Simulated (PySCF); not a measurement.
# C3H18Si5 at 2 levels of theory: results, times and hardware

C3H18Si5 (SMILES C[SiH]([SiH3])[SiH](C)[SiH](C)[SiH3]) has 26 atoms, and is taken here as neutral and with spin multiplicity 1. An NMR calculation at the PBE0/pcSseg-1 level (261 basis functions) took 78 s in PySCF, on 1 thread of an Arm Neoverse V2. Every run below took under five minutes.

Neighbour distances: Si–Si 2.32 to 2.35 Å, Si–C 1.91 Å, Si–H 1.46 to 1.48 Å, C–H 1.09 Å. NMR calculations, computed with PySCF 2.14.0 (with in-house routines). Settings: density fitting. Each one ran with 1 thread of an Arm Neoverse V2.
- HCTH407 (cc-pVDZ, 222 functions): 54 s; mean C shielding 199.1 ppm, mean H shielding 29.72 ppm, HOMO–LUMO gap 5.08 eV
- PBE0 (pcSseg-1, 261 functions): 78 s; mean C shielding 193.9 ppm, mean H shielding 29.76 ppm, HOMO–LUMO gap 6.70 eV

No ratio is drawn from the two times, since the runs differ in settings.

Times are wall-clock times, each measured once on a host shared with other jobs, which makes it rough. The results hold for the settings shown, and need not be converged.
